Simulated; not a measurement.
# CH2SSe: results and run times by method

CH2SSe (SMILES S=C[SeH]) has 5 atoms, and is taken here as neutral and with spin multiplicity 1. A run at the CCSD(T)/def2-TZVPP level (149 basis functions) needed 45 s, on 2 threads of an Arm Neoverse N1. Every run below took under a minute.

Neighbour distances: C–Se 1.87 Å, C–S 1.61 Å, Se–H 1.47 Å, C–H 1.09 Å. Single points, computed with an electronic-structure code. Settings: def2-TZVPP (149 functions). Each one ran with 2 threads of an Arm Neoverse N1.

| Method | Energy (hartree) | Correlation energy (hartree) | HOMO–LUMO gap (eV) | Wall time | Notes |
| --- | --- | --- | --- | --- | --- |
| PBE-D4 | −2838.48257 | – | – | 2.4 s |  |
| r²SCAN-D4 | −2838.99558 | – | – | 6.5 s |  |
| B3LYP-D4 | −2839.11734 | – | – | 3.6 s |  |
| PBE0-D4 | −2838.58707 | – | 4.33 | 4.2 s |  |
| ωB97M-V | −2838.87785 | – | – | 13 s |  |
| CCSD(T) | −2837.06176 | −0.66202 | – | 45 s | 15 frozen orbitals |

At the same numerical settings on the same kind of machine, r²SCAN-D4 took about 2.8 times as long as PBE-D4, ωB97M-V about 5.3 times and CCSD(T) about 19 times.

The CCSD(T) run was launched with `dft run in.yaml --threads 2 --pin off --events-out ev --progress --plain --max-ram 4352MiB`.

Each time is the wall time of a single run on a host shared with other jobs, which makes it rough. The times of the program are those of a development build of December 2026. Unless noted, its times include a search for a lower state from other starts. Results belong to these settings; their convergence is not shown here.
